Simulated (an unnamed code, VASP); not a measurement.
# Cs2InAlCl6: results and run times by method

The system is a crystal of composition Cs2InAlCl6. A run at the r²SCAN level (10 atoms, 3×3×3 k mesh) took 6.1 min in VASP, with 1 MPI rank on an Intel Xeon Platinum 8488C (Sapphire Rapids).

Cell: 10 atoms, space group Fm-3m, edges of 7.692 Å, angles of 60°, 32.18 Å³ per atom. Single point with forces, stress, Bader charges and fields on a grid, run with the unnamed code. Settings: plane waves to 420 eV with PAW; a 4×4×4 k mesh; no spin polarisation. PBE result: gap 2.99 eV, pressure 0.0 GPa, largest force 0.019 eV/Å.

The cell is the same as above. Single point with forces and stress, run with VASP 6.6.1. Settings: plane waves to 520 eV with PAW (Al, Cl, Cs_sv, In_d); a 3×3×3 k mesh; no spin polarisation. r²SCAN took 6.1 min with 1 MPI rank on an Intel Xeon Platinum 8488C (Sapphire Rapids). Result: gap 3.68 eV, pressure −1.1 GPa, largest force 0.105 eV/Å.

The time of r²SCAN includes a first step with PBE, which took 82 s.

Each step of the r²SCAN run was launched with `mpirun -np 1 vasp_std > vasp.out`.

Each time is the wall time of a single run on a host shared with other jobs, which makes it rough. The unnamed code was a development build of December 2026. Gaps are read on the k mesh, which can miss the band edges. The results hold for the settings shown, and need not be converged.
